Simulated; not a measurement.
# What r²SCAN and CCSD(T) cost for MgSiHO2

MgSiHO2 (SMILES [O]1[Mg-]2[O][SiH]12) has 5 atoms, and is taken here with a charge of −1 and with spin multiplicity 1. A run at the CCSD(T)/def2-SVPD level (99 basis functions) needed 40 s, on 1 thread of an AMD EPYC (Zen 3).

Neighbour distances: Mg–Si 2.59 Å, Si–O 1.61 Å, Mg–O 2.11 Å, Si–H 1.53 Å. Single points, run with an electronic-structure code. Hardware for each run: 1 thread of an AMD EPYC (Zen 3).

| Method | Basis | Energy (hartree) | Correlation energy (hartree) | Wall time | Notes |
| --- | --- | --- | --- | --- | --- |
| MP2 | def2-TZVPPD (180 functions) | −639.83050 | −0.82078 | 17 s | 8 frozen orbitals |
| CCSD(T) | def2-SVPD (99 functions) | −639.24282 | −0.59364 | 40 s | 8 frozen orbitals |

No cost ratio is given, since the runs differ in settings. The T1 diagnostic reaches 0.048, so coupled cluster is less dependable here than usual.

Another geometry was used too. Neighbour distances: Mg–Si 2.54 Å, Si–O 1.56 Å, Mg–O 2.12 to 2.13 Å, Si–H 1.56 Å. Single point, run with an electronic-structure code. Settings: def2-SVPD (99 functions); no search from other starts. r²SCAN-D4 took 7.5 s on 1 thread of an AMD EPYC (Zen 3). Result: energy −640.34719 hartree.

The CCSD(T)/def2-SVPD run was launched with `dft run input.yaml --threads 1 --pin off --max-ram 2610MiB --events-out events.jsonl --progress --plain --runs-dir runs`.

Each time is the wall time of a single run on a host shared with other jobs, which makes it rough. The program was a development build of December 2026, and later builds may differ in speed. Unless noted, its times include a search for a lower state from other starts. The results hold for the settings shown, and need not be converged.
